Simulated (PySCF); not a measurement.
Timings for C6H14OSi: BP86 and PBE0

C6H14OSi (SMILES CO[SiH]1CCCCC1) has 22 atoms, and is taken here as neutral and with spin multiplicity 1. An NMR calculation at the PBE0/pcSseg-1 level (213 basis functions) took 36 s in PySCF, on 1 thread of an Arm Neoverse V2.

Neighbour distances include: Si–O 1.68 Å, Si–C 1.87 to 1.88 Å, C–O 1.40 Å, C–C 1.53 to 1.54 Å. NMR calculation, run with PySCF 2.14.0 (with in-house routines). Settings: pcSseg-1 (213 functions); density fitting. PBE0 took 36 s on 1 thread of an Arm Neoverse V2. Result: mean C shielding 157.7 ppm, mean H shielding 29.34 ppm, HOMO–LUMO gap 8.54 eV.

Another geometry was used too. Neighbour distances include: Si–O 1.63 Å, Si–C 1.89 to 1.90 Å, C–O 1.39 Å, C–C 1.52 to 1.53 Å. NMR calculation, computed with PySCF 2.14.0 (with in-house routines). Settings: pcSseg-1 (213 functions); density fitting; continuum solvent, methanol. BP86 took 30 s on 1 thread of an Arm Neoverse V2. Result: mean C shielding 151.4 ppm, mean H shielding 29.48 ppm, HOMO–LUMO gap 6.34 eV.

Times are wall-clock times, each measured once on a host shared with other jobs, which makes it rough. The results hold for the settings shown, and need not be converged.
